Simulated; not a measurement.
# NaLiF at 2 levels of theory: results, times and hardware

NaLiF has 3 atoms, and is taken here with a charge of +1 and with spin multiplicity 1. A run at the B3LYP-D4/def2-TZVPD level (92 basis functions) finished in 4.9 s, on 1 thread of an Intel Xeon Platinum 8259CL (Cascade Lake). Every run below took under ten seconds.

Neighbour distances: Na–Li 3.61 Å. No bond of normal length joins NaLi and F, which come within 3.30 Å. Single point with forces, computed with an electronic-structure code. Settings: def2-TZVPD (92 functions). B3LYP-D4 took 4.9 s on 1 thread of an Intel Xeon Platinum 8259CL (Cascade Lake). Result: energy −269.41323 hartree.

Another geometry was used too. Neighbour distances: Na–Li 3.45 Å. No bond of normal length joins NaLi and F, which come within 2.91 Å. Single point with forces, run with an electronic-structure code. Settings: def2-SVPD (53 functions). PBE0-D4 took 2.6 s on 1 thread of an Intel Xeon at 2.6 GHz (Ice Lake). Result: energy −269.01294 hartree.

The B3LYP-D4/def2-TZVPD run was launched with `dft run input.yaml --threads 1 --pin off --max-ram 2560MiB --backend cpu --events-out ev --progress --plain --runs-dir out`.

Times are wall-clock times, each measured once on a shared host, where other jobs can slow it. The times of the program are those of a development build of December 2026. Unless noted, its times include a search for a lower state from other starts. Results belong to these settings; their convergence is not shown here.
